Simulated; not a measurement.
# Timings for SiHOI: PBE, CCSD(T) and more

SiHOI has 4 atoms, and is taken here as neutral and with spin multiplicity 1. A run at the CCSD(T)/def2-TZVPP level (137 basis functions) finished in 25 s, on 2 threads of an Arm Neoverse V2. Every run below took under a minute.

Neighbour distances: Si–I 2.49 Å, Si–O 1.65 Å, O–H 0.96 Å. Single points, run with an electronic-structure code. Settings: def2-TZVPP (137 functions); core potential. Each run used 2 threads of an Arm Neoverse V2.
- PBE-D4: 1.4 s; energy −662.89542 hartree
- r²SCAN-D4: 2.9 s; energy −663.17931 hartree
- B3LYP-D4: 2.0 s; energy −663.24960 hartree
- PBE0-D4: 1.9 s; energy −662.94132 hartree, HOMO–LUMO gap 4.73 eV
- ωB97M-V: 6.5 s; energy −663.07478 hartree
- CCSD(T) (10 frozen orbitals): 25 s; energy −661.98294 hartree, correlation energy −0.84174 hartree

With matching settings and hardware, r²SCAN-D4 took about 2.0 times as long as PBE-D4, ωB97M-V about 4.7 times and CCSD(T) about 18 times.

The CCSD(T) run was launched with `dft run in.yaml --threads 2 --pin off --events-out ev --progress --plain --max-ram 4352MiB`.

Times are wall-clock times, each measured once on a shared host, where other jobs can slow it. The times of the program are those of a development build of December 2026. Unless noted, its times include a search for a lower state from other starts. Results belong to these settings; their convergence is not shown here.
